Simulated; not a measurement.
# What PBEsol and r²SCAN cost for W2GeC

The system is a crystal of composition W2GeC. A relaxation of cell and atoms at the r²SCAN level (12 atoms, 12×12×6 k mesh) took 4.0 min, on 2 threads of a virtual AMD Turin (Zen 5). Every run below took under five minutes.

Starting cell: 12 atoms, space group P-62m, edges of 5.302, 5.302 and 6.389 Å, angles of 90°, 90° and 120°, 12.96 Å³ per atom. Relaxation of cell and atoms, computed with an electronic-structure code. Settings: plane waves to 500 eV with PAW; a 12×12×6 k mesh; no spin polarisation. r²SCAN took 4.0 min on 2 threads of a virtual AMD Turin (Zen 5). Result: relaxed volume 13.38 Å³/atom, no gap.

Starting cell: 12 atoms, space group P-62m, edges of 5.257, 5.257 and 6.411 Å, angles of 90°, 90° and 120°, 12.79 Å³ per atom. Relaxation of cell and atoms, computed with an electronic-structure code. Further output: fields on a grid. Settings: plane waves to 420 eV with PAW; a 12×12×6 k mesh; no spin polarisation. PBEsol took 3.4 min on 2 threads of an Intel Xeon 6975P-C (Granite Rapids). Result: relaxed volume 13.19 Å³/atom, no gap.

The r²SCAN run was launched with `dft run input.yaml --threads 2 --pin off --max-ram 5120MiB --backend cpu --events-out ev --progress --plain --runs-dir out`.

Each time is the wall time of a single run on a host shared with other jobs, which makes it rough. The times of the program are those of a development build of December 2026. Results belong to these settings; their convergence is not shown here.
